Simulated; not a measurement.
# How long does CCSD(T) take for Li3?

Li3 has 3 atoms, and is taken here with a charge of −1 and with spin multiplicity 5, which need not be its ground state. A run at the CCSD(T)/def2-TZVPPD level (66 basis functions) finished in 0.60 s, on 4 threads of an Arm Neoverse V2, building on an earlier run. Every run below took under ten seconds.

Neighbour distances: Li–Li 3.19 Å. Single points, computed with an electronic-structure code. Settings: unrestricted; no search from other starts. Hardware for each run: 4 threads of an Arm Neoverse V2.

| Method | Basis | Energy (hartree) | Correlation energy (hartree) | Wall time | Notes |
| --- | --- | --- | --- | --- | --- |
| BLYP | def2-TZVPD (51 functions) | −22.45945 | – | 1.8 s | started from an earlier run |
| PBE | def2-TZVPD (51 functions) | −22.41372 | – | 1.0 s | started from an earlier run |
| r²SCAN | def2-TZVPD (51 functions) | −22.46849 | – | 4.4 s | started from an earlier run |
| HF | STO-3G (15 functions) | −21.90642 | – | 0.05 s |  |
| LC-ωPBE | def2-TZVPD (51 functions) | −22.44115 | – | 0.90 s | started from an earlier run |
| ωB97M-V | def2-TZVPD (51 functions) | −22.41911 | – | 4.0 s | started from an earlier run |
| ωB97X-V | def2-TZVPD (51 functions) | −22.45302 | – | 3.3 s | started from an earlier run |
| MP2 | def2-TZVPD (51 functions) | −22.40422 | −0.09473 | 0.10 s | no frozen orbitals; started from an earlier run |
| RPA@PBE | def2-TZVPD (51 functions) | −22.55180 | −0.26709 | 1.9 s | no frozen orbitals; started from an earlier run |
| CCSD(T) | def2-TZVPPD (66 functions) | −22.42738 | −0.11448 | 0.60 s | no frozen orbitals; started from an earlier run |

No ratio to PBE/def2-TZVPD is drawn for the higher levels, because of different settings or a start from an earlier run. The highest filled level lies above zero in at least one run, where the extra charge is then held only by the finite basis.

The CCSD(T)/def2-TZVPPD run was launched with `dft run in.yaml --threads 4 --pin off --events-out ev --progress --plain --max-ram 3916MiB`.

Each time is the wall time of a single run on a host shared with other jobs, which makes it rough. The program was a development build of December 2026, and later builds may differ in speed. The results hold for the settings shown, and need not be converged.
